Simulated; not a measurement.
The cost of calculations on C2H8GeS

C2H8GeS has 12 atoms, and is taken here as neutral and with spin multiplicity 1. A run at the r²SCAN-D4/def2-SVP level (118 basis functions) finished in 1.4 s, on 2 threads of an Intel Xeon Platinum 8488C (Sapphire Rapids). Every run below took under ten seconds.

Neighbour distances include: Ge–S 2.51 Å, Ge–C 2.04 Å, C–S 1.84 Å, S–H 1.33 Å. No bond of normal length joins C2H6GeS, H and H, which come within 0.79 Å. Single points, run with an electronic-structure code. Hardware for each run: 2 threads of an Intel Xeon Platinum 8488C (Sapphire Rapids).

Method     Basis                     Energy (hartree)  Wall time  Notes
r²SCAN-D4  def2-SVP (118 functions)  −2555.62775       1.4 s      no search from other starts
HF         STO-3G (45 functions)     −2524.30009       0.22 s

No cost ratio is given, since the runs differ in settings.

The r²SCAN-D4/def2-SVP run was launched with:
    dft run input.yaml --threads 2 --pin off --max-ram 4350MiB --events-out events.jsonl --progress --plain --runs-dir runs

Each time is the wall time of a single run on a host shared with other jobs, which makes it rough. The program was a development build of December 2026, and later builds may differ in speed. Unless noted, its times include a search for a lower state from other starts. The results hold for the settings shown, and need not be converged.
